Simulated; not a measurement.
# BSi2N2H9: results and run times by method

BSi2N2H9 (SMILES B[SiH2]N[SiH2]N) has 14 atoms, and is taken here as neutral and with spin multiplicity 1. A run at the r²SCAN-D4/def2-SVP level (123 basis functions) took 2.7 s, on 2 threads of an Intel Xeon Platinum 8259CL (Cascade Lake). Every run below took under ten seconds.

Neighbour distances include: Si–N 1.72 to 1.75 Å, B–Si 1.96 Å, Si–H 1.47 to 1.48 Å, N–H 1.01 Å. Single points, computed with an electronic-structure code. Hardware for each run: 2 threads of an Intel Xeon Platinum 8259CL (Cascade Lake).

| Method | Basis | Energy (hartree) | HOMO–LUMO gap (eV) | Wall time | Notes |
| --- | --- | --- | --- | --- | --- |
| r²SCAN-D4 | def2-SVP (123 functions) | −718.34928 | 3.10 | 2.7 s | no search from other starts |
| HF | STO-3G (42 functions) | −708.31941 | – | 0.36 s |  |

No ratio is drawn from the two times, since the runs differ in settings.

The r²SCAN-D4/def2-SVP run was launched with `dft run input.yaml --threads 2 --pin off --max-ram 5220MiB --events-out events.jsonl --progress --plain --runs-dir runs`.

Times are wall-clock times, each measured once on a shared host, where other jobs can slow it. The program was a development build of December 2026, and later builds may differ in speed. Unless noted, its times include a search for a lower state from other starts. Results belong to these settings; their convergence is not shown here.
